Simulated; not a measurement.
# Timings for C2H5F3Ti: PBE, CCSD(T) and more

C2H5F3Ti has 11 atoms, and is taken here with a charge of +1 and with spin multiplicity 2. A run at the CCSD(T)/def2-SVP level (126 basis functions) finished in 1.7 min, on 4 threads of an Arm Neoverse V2, building on an earlier run. Every run below took under five minutes.

Neighbour distances: Ti–F 1.74 Å, Ti–C 2.03 to 2.93 Å, C–C 1.52 Å, C–H 1.10 to 1.11 Å. Single points, computed with an electronic-structure code. Settings: unrestricted; no search from other starts. Each run used 4 threads of an Arm Neoverse V2.

| Method | Basis | Energy (hartree) | Correlation energy (hartree) | Wall time | Notes |
| --- | --- | --- | --- | --- | --- |
| PBE-D4 | def2-TZVP (230 functions) | −1227.65469 | – | 3.7 s | started from an earlier run |
| HF | def2-TZVP (230 functions) | −1225.38096 | – | 4.5 s | started from an earlier run |
| PBE0-D4 | def2-TZVP (230 functions) | −1227.65103 | – | 6.5 s |  |
| CCSD(T) | def2-SVP (126 functions) | −1226.00365 | −1.22416 | 1.7 min | 10 frozen orbitals; started from an earlier run |

No ratio to PBE-D4/def2-TZVP is drawn for PBE0-D4/def2-TZVP or CCSD(T)/def2-SVP, since the runs differ in settings.

The CCSD(T)/def2-SVP run was launched with `dft run in.yaml --threads 4 --pin off --events-out ev --progress --plain --max-ram 4787MiB`.

Times are wall-clock times, each measured once on a shared host, where other jobs can slow it. The times of the program are those of a development build of December 2026. Results belong to these settings; their convergence is not shown here.
